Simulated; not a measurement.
# How long does CCSD(T) take for Si3H3OF?

Si3H3OF (SMILES F[SiH]1[O+]=[Si-][SiH2]1) has 8 atoms, and is taken here as neutral and with spin multiplicity 1. A run at the CCSD(T)/def2-SVP level (97 basis functions) finished in 5.7 s, on 1 thread of an Intel Xeon 6975P-C (Granite Rapids). Every run below took under a minute.

Neighbour distances: Si–Si 2.33 to 2.50 Å, Si–F 1.62 Å, Si–O 1.69 to 1.71 Å, Si–H 1.49 to 1.50 Å. Single points, computed with an electronic-structure code. Hardware for each run: 1 thread of an Intel Xeon 6975P-C (Granite Rapids).
- PBE0 (def2-TZVPD, 236 functions; also forces): 9.9 s; energy −1045.00627 hartree, HOMO–LUMO gap 3.49 eV, dipole 2.01 D
- MP2 (def2-TZVPP, 230 functions; 17 frozen orbitals): 7.2 s; energy −1043.85857 hartree, correlation energy −0.81222 hartree
- CCSD(T) (def2-SVP, 97 functions; 17 frozen orbitals): 5.7 s; energy −1043.19566 hartree, correlation energy −0.69392 hartree

No ratio to PBE0/def2-TZVPD is drawn for MP2/def2-TZVPP or CCSD(T)/def2-SVP, since the runs differ in settings.

Another geometry was used too. Neighbour distances: Si–Si 2.31 to 2.41 Å, Si–F 1.62 Å, Si–O 1.64 to 1.68 Å, Si–H 1.45 to 1.49 Å. Single point, run with an electronic-structure code. Settings: def2-SVP (97 functions); no search from other starts. r²SCAN-D4 took 1.7 s on 1 thread of an Intel Xeon 6975P-C (Granite Rapids). Result: energy −1044.84433 hartree, HOMO–LUMO gap 2.28 eV.

The CCSD(T)/def2-SVP run was launched with `dft run input.yaml --threads 1 --pin off --max-ram 2610MiB --events-out events.jsonl --progress --plain --runs-dir runs`.

Each time is the wall time of a single run on a host shared with other jobs, which makes it rough. The times of the program are those of a development build of December 2026. Unless noted, its times include a search for a lower state from other starts. The results hold for the settings shown, and need not be converged.
